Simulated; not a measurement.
# What PBE and r²SCAN cost for Mg2S

The system is a crystal of composition Mg2S. A run at the r²SCAN level (6 atoms, 12×12×4 k mesh) needed 18 s, on 1 thread of an Intel Xeon 6975P-C (Granite Rapids).

Cell: 6 atoms, space group P-3m1, edges of 3.621, 3.621 and 11.105 Å, angles of 90°, 90° and 120°, 21.02 Å³ per atom. Single points with forces and stress, run with an electronic-structure code. Settings: a 12×12×4 k mesh; no spin polarisation. Each run used 1 thread of an Intel Xeon 6975P-C (Granite Rapids).
- PBE (plane waves to 420 eV with PAW; also bands on a path, DOS, Bader charges, populations and fields on a grid): 63 s; no gap, pressure 0.0 GPa, largest force 0.001 eV/Å
- r²SCAN (plane waves to 500 eV with PAW): 18 s; no gap, pressure −0.9 GPa, largest force 0.118 eV/Å

No ratio is drawn from the two times, since the runs differ in settings.

The r²SCAN run was launched with `dft run input.yaml --threads 1 --pin off --max-ram 2560MiB --backend cpu --events-out ev --progress --plain --runs-dir out`.

Each time is the wall time of a single run on a shared host, where other jobs can slow it. The program was a development build of December 2026, and later builds may differ in speed. Results belong to these settings; their convergence is not shown here.
